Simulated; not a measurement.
# What HF and r²SCAN cost for CH10NPSi2

CH10NPSi2 (SMILES [SiH3]CN[SiH2]P) has 15 atoms, and is taken here as neutral and with spin multiplicity 1. A run at the r²SCAN-D4/def2-SVP level (132 basis functions) took 2.2 s, on 2 threads of an Intel Xeon at 2.7 GHz. Every run below took under ten seconds.

Neighbour distances include: Si–P 2.24 Å, Si–N 1.71 Å, Si–C 1.91 Å, C–N 1.45 Å. Single points, computed with an electronic-structure code. Each run used 2 threads of an Intel Xeon at 2.7 GHz.
- r²SCAN-D4 (def2-SVP, 132 functions; no search from other starts): 2.2 s; energy −1018.71153 hartree
- HF (STO-3G, 47 functions): 0.32 s; energy −1005.11136 hartree

No cost ratio is given, since the runs differ in settings.

The r²SCAN-D4/def2-SVP run was launched with `dft run input.yaml --threads 2 --pin off --max-ram 5220MiB --events-out events.jsonl --progress --plain --runs-dir runs`.

Times are wall-clock times, each measured once on a host shared with other jobs, which makes it rough. The times of the program are those of a development build of December 2026. Unless noted, its times include a search for a lower state from other starts. Results belong to these settings; their convergence is not shown here.
